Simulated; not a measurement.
K3LaCl6 at 2 levels of theory: results, times and hardware

The system is a crystal of composition K3LaCl6. A run at the r²SCAN level (10 atoms, 4×4×4 k mesh) needed 33 s, on 2 threads of an Intel Xeon Platinum 8488C (Sapphire Rapids). Every run below took under a minute.

Cell: 10 atoms, space group Fm-3m, edges of 8.140 Å, angles of 60°, 38.14 Å³ per atom. Single points with forces, stress, Bader charges and fields on a grid, run with an electronic-structure code. Settings: no spin polarisation.

Method  Basis        k mesh  Gap (eV)  Pressure (GPa)  Largest force (eV/Å)  Wall time  Hardware
PBE     PAW, 420 eV  6×6×6   4.46      0.0             0.024                 51 s       1 thread, Intel Xeon 6975P-C (Granite Rapids)
r²SCAN  PAW, 500 eV  4×4×4   5.17      −0.3            0.068                 33 s       2 threads, Intel Xeon Platinum 8488C (Sapphire Rapids)

No ratio is drawn from the two times, since the runs differ in hardware and settings.

The r²SCAN run was launched with:
    dft run input.yaml --threads 2 --pin off --max-ram 5120MiB --backend cpu --events-out ev --progress --plain --runs-dir out

Each time is the wall time of a single run on a shared host, where other jobs can slow it. The program was a development build of December 2026, and later builds may differ in speed. Gaps are read on the k mesh, which can miss the band edges. The results hold for the settings shown, and need not be converged.
